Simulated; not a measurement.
# How long does CCSD(T) take for Si2HOClF2?

Si2HOClF2 (SMILES F[Si](F)(Cl)O[SiH]) has 7 atoms, and is taken here as neutral and with spin multiplicity 1. A run at the CCSD(T)/def2-SVP level (101 basis functions) needed 8.7 s, on 1 thread of an Intel Xeon 6975P-C (Granite Rapids). Every run below took under ten seconds.

Neighbour distances: Si–Cl 2.04 Å, Si–F 1.59 Å, Si–O 1.62 to 1.68 Å, Si–H 1.54 Å. Single points, computed with an electronic-structure code. Hardware for each run: 1 thread of an Intel Xeon 6975P-C (Granite Rapids).

| Method | Basis | Energy (hartree) | Correlation energy (hartree) | Wall time | Notes |
| --- | --- | --- | --- | --- | --- |
| MP2 | def2-TZVPP (233 functions) | −1313.22423 | −1.12149 | 7.8 s | 18 frozen orbitals |
| CCSD(T) | def2-SVP (101 functions) | −1312.26108 | −0.89646 | 8.7 s | 18 frozen orbitals |

No cost ratio is given, since the runs differ in settings.

Another geometry was used too. Neighbour distances: Si–Cl 1.97 Å, Si–F 1.59 Å, Si–O 1.58 to 1.66 Å, Si–H 1.49 Å. Single point, computed with an electronic-structure code. Settings: def2-SVP (101 functions); no search from other starts. r²SCAN-D4 took 1.7 s on 1 thread of an Intel Xeon 6975P-C (Granite Rapids). Result: energy −1314.15853 hartree, HOMO–LUMO gap 2.61 eV.

The CCSD(T)/def2-SVP run was launched with `dft run input.yaml --threads 1 --pin off --max-ram 2610MiB --events-out events.jsonl --progress --plain --runs-dir runs`.

Times are wall-clock times, each measured once on a host shared with other jobs, which makes it rough. The times of the program are those of a development build of December 2026. Unless noted, its times include a search for a lower state from other starts. The results hold for the settings shown, and need not be converged.
